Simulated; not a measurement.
# What LDA and CCSD(T) cost for C3H9Cl3InP

C3H9Cl3InP (SMILES C[P+](C)(C)[In-]([Cl])([Cl])[Cl]) has 17 atoms, and is taken here as neutral and with spin multiplicity 1. A run at the CCSD(T)/def2-TZVPP level (437 basis functions) took 24 s, on one NVIDIA H100 GPU and 4 threads of an AMD EPYC 7R13 (Zen 3).

Neighbour distances: In–Cl 2.35 Å, In–P 2.58 Å, C–P 1.81 Å, C–H 1.09 Å. Single points, computed with an electronic-structure code. Each run used one NVIDIA H100 GPU and 4 threads of an AMD EPYC 7R13 (Zen 3).

| Method | Basis | Energy (hartree) | Correlation energy (hartree) | HOMO–LUMO gap (eV) | Dipole (D) | Wall time | Notes |
| --- | --- | --- | --- | --- | --- | --- | --- |
| LDA | def2-TZVPP (437 functions) | −2024.95080 | – | 4.47 | – | 2.2 s | core potential |
| revPBE-D4 | def2-TZVPP (437 functions) | −2031.87133 | – | 4.75 | – | 2.7 s | core potential |
| B97M-V | def2-TZVPP (437 functions) | −2031.70651 | – | 5.35 | – | 3.6 s | core potential |
| r²SCAN-D4 | def2-TZVPP (437 functions) | −2032.02809 | – | 5.23 | 8.76 | 3.7 s | core potential; also forces |
| HF | ANO-RCC-VTZP (420 functions) | −7721.73243 | – | – | 9.01 | 18 s | also forces |
| BHLYP-D4 | def2-TZVPP (437 functions) | −2032.00965 | – | 8.90 | – | 2.3 s | core potential |
| HSE06-D4 | def2-TZVPP (437 functions) | −2031.38620 | – | 6.07 | – | 2.6 s | core potential |
| PBE0-D4 | def2-TZVPP (437 functions) | −2031.42637 | – | 6.83 | – | 2.4 s | core potential |
| B2PLYP | def2-TZVPP (437 functions) | −2031.29135 | – | – | – | 4.3 s | 27 frozen orbitals; core potential |
| MP2 | def2-QZVPP (803 functions) | −2029.50349 | −1.83431 | – | – | 6.0 s | 27 frozen orbitals; core potential |
| RPA@PBE | def2-TZVPP (437 functions) | −2030.00831 | −2.49864 | – | – | 4.8 s | 27 frozen orbitals; core potential |
| CCSD(T) | def2-TZVPP (437 functions) | −2029.30434 | −1.69019 | – | – | 24 s | 27 frozen orbitals; core potential |

No ratio to LDA/def2-TZVPP is drawn for the higher levels, because of different settings or a GPU on a shared host.

The CCSD(T)/def2-TZVPP run was launched with `dft run in.yaml --threads 4 --pin off --events-out ev --progress --plain --max-ram 46080MiB --backend cuda --devices 0, --max-vram 37GiB`.

Times are wall-clock times, each measured once on a shared host, where other jobs can slow it. Other jobs may have used the GPU too. The times of the program are those of a development build of December 2026. Unless noted, its times include a search for a lower state from other starts. Results belong to these settings; their convergence is not shown here.
